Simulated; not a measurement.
# Timings for Ga16Sb3As13: PBEsol and HSE06

The system is a periodic cell of composition Ga16Sb3As13. A run at the HSE06 level (64 atoms, 1×1×1 k mesh) needed 59 s, on one NVIDIA GB300 GPU and 8 threads of an Arm Neoverse V2. Every run below took under five minutes.

Cell: 64 atoms, space group P1, edges of 11.487 Å, angles of 90°, 23.69 Å³ per atom. Single point with forces, populations and analysis of states, computed with an electronic-structure code. Settings: plane waves to 420 eV with PAW; a 1×1×1 k mesh; no spin polarisation. HSE06 took 59 s on one NVIDIA GB300 GPU and 8 threads of an Arm Neoverse V2. Result: gap 1.12 eV, largest force 0.083 eV/Å.

Starting cell: 64 atoms, space group P1, edges of 11.492 Å, angles of 90°, 23.72 Å³ per atom. Relaxation of the atoms and part of the cell, run with an electronic-structure code. Further output: populations. Settings: plane waves to 420 eV with PAW; a 1×1×1 shifted k mesh; no spin polarisation; symmetry off. PBEsol took 12 s on one NVIDIA GB300 GPU and 8 threads of an Arm Neoverse V2. Result: relaxed volume 23.69 Å³/atom, gap 1.00 eV.

The HSE06 run was launched with `dft run in.yaml --threads 8 --pin off --max-ram 118750MiB --runs-dir r --events-out ev --progress --plain --backend cuda --devices 0,`.

Times are wall-clock times, each measured once on a host shared with other jobs, which makes it rough. Other jobs may have used the GPU too. The times of the program are those of a development build of December 2026. Gaps are read on the k mesh, which can miss the band edges. Results belong to these settings; their convergence is not shown here.
